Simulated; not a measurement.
SiNH: results and run times by method

SiNH has 3 atoms, and is taken here as neutral and with spin multiplicity 5, which need not be its ground state. A run at the CCSD(T)/def2-QZVPP level (157 basis functions) finished in 11 s, on 4 threads of an AMD EPYC 7B13 (Zen 3). Every run below took under a minute.

Neighbour distances: Si–N 1.65 Å, Si–H 1.52 Å. Single points, run with an electronic-structure code.

Method    Basis                       Energy (hartree)  Correlation energy (hartree)  Wall time  Hardware                                            Notes
PBE       cc-pVDZ (37 functions)      −344.35965        –                             0.57 s     1 thread, AMD EPYC 7R13 (Zen 3)                     unrestricted
B97M-V    cc-pVDZ (37 functions)      −344.49186        –                             2.1 s      1 thread, AMD EPYC 7R13 (Zen 3)                     unrestricted
r²SCAN    cc-pVDZ (37 functions)      −344.52679        –                             1.4 s      1 thread, AMD EPYC 7R13 (Zen 3)                     unrestricted
HF        cc-pVDZ (37 functions)      −343.78790        –                             0.30 s     1 thread, AMD EPYC 7R13 (Zen 3)                     unrestricted
B3LYP     cc-pVDZ (37 functions)      −344.59440        –                             0.88 s     1 thread, AMD EPYC 7R13 (Zen 3)                     unrestricted
PBE0      cc-pVDZ (37 functions)      −344.39584        –                             0.94 s     1 thread, AMD EPYC 7R13 (Zen 3)                     unrestricted
ωB97M-V   cc-pVDZ (37 functions)      −344.53199        –                             3.1 s      1 thread, AMD EPYC 7R13 (Zen 3)                     unrestricted
B2PLYP    cc-pVDZ (37 functions)      −344.39879        –                             0.94 s     1 thread, AMD EPYC 7R13 (Zen 3)                     6 frozen orbitals; unrestricted
RPA@PBE   cc-pVDZ (37 functions)      −344.08208        −0.31762                      0.82 s     1 thread, AMD EPYC 7R13 (Zen 3)                     6 frozen orbitals; unrestricted
CCSD(T)   cc-pVDZ (37 functions)      −343.97544        −0.18754                      1.1 s      1 thread, AMD EPYC 7R13 (Zen 3)                     6 frozen orbitals; unrestricted
CCSD(T)   def2-QZVPP (157 functions)  −344.08563        −0.25128                      11 s       4 threads, AMD EPYC 7B13 (Zen 3)                    6 frozen orbitals; unrestricted
CCSDT(Q)  cc-pVDZ (37 functions)      −343.97671        −0.18880                      9.5 s      1 thread, AMD EPYC 7R13 (Zen 3)                     6 frozen orbitals; unrestricted
CCSDTQ    cc-pVDZ (37 functions)      −343.97672        −0.18881                      38 s       1 × NVIDIA H100 + 2 threads, AMD EPYC 7R13 (Zen 3)  6 frozen orbitals; unrestricted
full CI   6-31G (24 functions)        −343.80905        –                             21 s       1 × NVIDIA H100 + 2 threads, AMD EPYC 7R13 (Zen 3)  6 frozen orbitals; restricted open-shell

No ratio to PBE/cc-pVDZ is drawn for the higher levels, because of different hardware or settings or searches for a lower state. CCSDTQ/cc-pVDZ lies 1.28 millihartree below CCSD(T)/cc-pVDZ. A busy host probably lengthened the run of full CI/6-31G.

The CCSD(T)/def2-QZVPP run was launched with:
    dft run in.yaml --threads 4 --pin off --events-out ev --progress --plain --max-ram 9574MiB

Each time is the wall time of a single run on a host shared with other jobs, which makes it rough. Other jobs may have used the GPU too. The program was a development build of December 2026, and later builds may differ in speed. Unless noted, its times include a search for a lower state from other starts. The results hold for the settings shown, and need not be converged.
